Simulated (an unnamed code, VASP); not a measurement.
# BePb2P2: results and run times by method

The system is a crystal of composition BePb2P2. A relaxation of cell and atoms at the r²SCAN+rVV10 level (5 atoms, 6×6×6 k mesh) finished in 1.9 min in the unnamed code, on 2 threads of an AMD EPYC (Zen 3).

Starting cell: 5 atoms, space group R-3m, edges of 8.505 Å, angles of 27.4°, 22.95 Å³ per atom. Relaxation of cell and atoms, run with the unnamed code. Settings: plane waves to 500 eV with PAW; a 6×6×6 k mesh; no spin polarisation. r²SCAN+rVV10 took 1.9 min on 2 threads of an AMD EPYC (Zen 3). Result: relaxed volume 23.27 Å³/atom, no gap.

Another cell: 10 atoms, edges of 8.545, 17.104 and 8.545 Å, angles of 27.2°, 27° and 27.2°, 22.94 Å³ per atom. Single point with forces and stress, run with VASP 6.6.1. Settings: plane waves to 600 eV with PAW (Be, P, Pb_d); a 6×4×6 k mesh; no spin polarisation; PBEsol. Result: no gap, pressure 0.0 GPa, largest force 0.027 eV/Å.

The r²SCAN+rVV10 run was launched with `dft run input.yaml --threads 2 --pin off --max-ram 2211MiB --backend cpu --events-out ev --progress --plain --runs-dir out`.

Each time is the wall time of a single run on a host shared with other jobs, which makes it rough. The unnamed code was a development build of December 2026, and later builds may differ in speed. Results belong to these settings; their convergence is not shown here.
